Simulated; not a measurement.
# C3H5FO3S: results and run times by method

C3H5FO3S (SMILES O=S1OCC(CF)O1) has 13 atoms, and is taken here as neutral and with spin multiplicity 1. A run at the CCSD(T)/def2-SVP level (141 basis functions) finished in 41 s, on 4 threads of an Arm Neoverse V1.

Neighbour distances include: S–O 1.46 to 1.70 Å, C–F 1.38 Å, C–O 1.43 Å, C–C 1.53 Å. Single points, run with an electronic-structure code. Each one ran with 4 threads of an Arm Neoverse V1.
- MP2 (def2-TZVPP, 329 functions; 12 frozen orbitals): 9.6 s; energy −839.84968 hartree, correlation energy −1.64047 hartree
- CCSD(T) (def2-SVP, 141 functions; 12 frozen orbitals): 41 s; energy −838.86463 hartree, correlation energy −1.36916 hartree

No ratio is drawn from the two times, since the runs differ in settings.

Another geometry was used too. Neighbour distances include: S–O 1.43 to 1.69 Å, C–F 1.37 Å, C–O 1.40 Å, C–C 1.53 to 1.54 Å. Single point, computed with an electronic-structure code. Settings: def2-SVP (141 functions); no search from other starts. r²SCAN-D4 took 2.5 s on 4 threads of an Arm Neoverse V1. Result: energy −840.25831 hartree.

The CCSD(T)/def2-SVP run was launched with `dft run input.yaml --threads 4 --pin off --max-ram 7830MiB --events-out events.jsonl --progress --plain --runs-dir runs`.

Each time is the wall time of a single run on a shared host, where other jobs can slow it. The times of the program are those of a development build of December 2026. Unless noted, its times include a search for a lower state from other starts. The results hold for the settings shown, and need not be converged.
